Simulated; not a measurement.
# The cost of calculations on Mg2H3

Mg2H3 has 5 atoms, and is taken here with a charge of −1 and with spin multiplicity 1. A run at the CCSD(T)/def2-TZVPPD level (121 basis functions) needed 6.0 s, on 4 threads of an Arm Neoverse V1, building on an earlier run. Every run below took under ten seconds.

Neighbour distances: Mg–Mg 3.05 Å, Mg–H 1.80 to 1.83 Å. Single points, run with an electronic-structure code. Settings: no search from other starts; started from an earlier run. Each one ran with 4 threads of an Arm Neoverse V1.

| Method | Basis | Energy (hartree) | Correlation energy (hartree) | HOMO–LUMO gap (eV) | Wall time | Notes |
| --- | --- | --- | --- | --- | --- | --- |
| PBE-D4 | def2-TZVPD (97 functions) | −401.68081 | – | 1.73 | 0.65 s | also forces |
| r²SCAN-D4 | def2-TZVPD (97 functions) | −401.87485 | – | 2.04 | 1.1 s |  |
| HSE06-D4 | def2-TZVPD (97 functions) | −401.70849 | – | 2.28 | 0.65 s |  |
| PBE0-D4 | def2-TZVPD (97 functions) | −401.72093 | – | 2.98 | 0.60 s |  |
| ωB97M-V | def2-TZVPD (97 functions) | −401.89278 | – | 5.50 | 2.2 s |  |
| CCSD(T) | def2-TZVPPD (121 functions) | −401.41087 | −0.48694 | – | 6.0 s | 2 frozen orbitals |

No ratio to PBE-D4/def2-TZVPD is drawn for the higher levels, since the runs differ in settings. The highest filled level lies above zero in at least one run, where the extra charge is then held only by the finite basis.

The CCSD(T)/def2-TZVPPD run was launched with `dft run in.yaml --threads 4 --pin off --events-out ev --progress --plain --max-ram 3916MiB`.

Each time is the wall time of a single run on a shared host, where other jobs can slow it. The times of the program are those of a development build of December 2026. The results hold for the settings shown, and need not be converged.
